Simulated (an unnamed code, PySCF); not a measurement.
The cost of calculations on CH2O2

CH2O2 has 5 atoms, and is taken here with a charge of −1 and with spin multiplicity 2. A run at the CCSD(T)/def2-TZVPP level (121 basis functions) took 68 s in the unnamed code, on 1 thread of an Arm Neoverse V2.

Neighbour distances: C–O 1.27 to 1.48 Å, O–H 0.97 Å, C–H 1.16 Å. Single points, run with the unnamed code. Settings: def2-TZVPP (121 functions); unrestricted. Each run used 1 thread of an Arm Neoverse V2.

Method   Energy (hartree)  Correlation energy (hartree)  Wall time  Notes
PBE      −189.59483        –                             2.7 s
r²SCAN   −189.70022        –                             5.7 s
HF       −188.76890        –                             1.1 s
B3LYP    −189.79995        –                             3.3 s
PBE0-D4  −189.58852        –                             3.6 s
ωB97M-V  −189.73120        –                             12 s
MP2      −189.41267        −0.64376                      1.8 s      3 frozen orbitals
CCSD(T)  −189.44691        −0.67801                      68 s       3 frozen orbitals

No ratio to PBE is drawn for the higher levels, because of different settings or searches for a lower state. MP2 gives 95 % of the correlation energy of CCSD(T).

Another geometry was used too. Neighbour distances: C–O 1.20 to 1.33 Å, O–H 0.97 Å, C–H 1.11 Å. Single points, computed with PySCF 2.14.0 (with in-house routines). Settings: ma-def2-TZVP (117 functions); unrestricted. Each run used 1 thread of an Arm Neoverse N1.

Method       Energy (hartree)  Correlation energy (hartree)  Notes
PBE-D3(BJ)   −189.62126        –                             density fitting
HF           −188.80299        –                             density fitting
PBE0-D3(BJ)  −189.61246        –                             density fitting
MP2          −189.43160        −0.62850                      3 frozen orbitals
CCSD(T)      −189.46427        −0.66117                      3 frozen orbitals

The highest filled level lies above zero in at least one run, where the extra charge is then held only by the finite basis. MP2 gives 95 % of the correlation energy of CCSD(T).

The CCSD(T)/def2-TZVPP run was launched with:
    dft run input.yaml --threads 1 --pin off --max-ram 3480MiB --events-out events.jsonl --progress --plain --runs-dir runs

Each time is the wall time of a single run on a shared host, where other jobs can slow it. The times of the unnamed code are those of a development build of December 2026. Unless noted, its times include a search for a lower state from other starts. Results belong to these settings; their convergence is not shown here.
